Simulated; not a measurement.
# Timings for GeH2I2: PBE, CCSD(T) and more

GeH2I2 has 5 atoms, and is taken here as neutral and with spin multiplicity 3, which need not be its ground state. A run at the CCSD(T)/def2-SVP level (94 basis functions) needed 53 s, on 2 threads of an Arm Neoverse V2.

Neighbour distances: Ge–I 2.51 Å, Ge–H 1.53 Å. Single points, run with an electronic-structure code. Settings: def2-TZVP (160 functions); unrestricted; no search from other starts; core potential. Each run used 4 threads of an Intel Xeon at 2.5 GHz.
- PBE-D4 (started from an earlier run): 9.0 s; energy −2673.21855 hartree
- r²SCAN-D4 (started from an earlier run): 17 s; energy −2673.77496 hartree
- PBE0-D4: 12 s; energy −2673.31493 hartree

No ratio to PBE-D4 is drawn for r²SCAN-D4 or PBE0-D4, because of different settings or a start from an earlier run.

Another geometry was used too. Neighbour distances: Ge–I 2.53 to 3.11 Å, Ge–H 1.55 to 1.62 Å. Single points, run with an electronic-structure code. Settings: unrestricted; core potential. Each one ran with 2 threads of an Arm Neoverse V2.
- MP2 (def2-TZVPP, 176 functions; 17 frozen orbitals): 17 s; energy −2671.05990 hartree, correlation energy −1.21970 hartree
- CCSD(T) (def2-SVP, 94 functions; 17 frozen orbitals): 53 s; energy −2670.03585 hartree, correlation energy −0.48156 hartree

No cost ratio is given, since the runs differ in settings.

The CCSD(T)/def2-SVP run was launched with `dft run input.yaml --threads 2 --pin off --max-ram 5220MiB --events-out events.jsonl --progress --plain --runs-dir runs`.

Each time is the wall time of a single run on a shared host, where other jobs can slow it. The program was a development build of December 2026, and later builds may differ in speed. Unless noted, its times include a search for a lower state from other starts. Results belong to these settings; their convergence is not shown here.
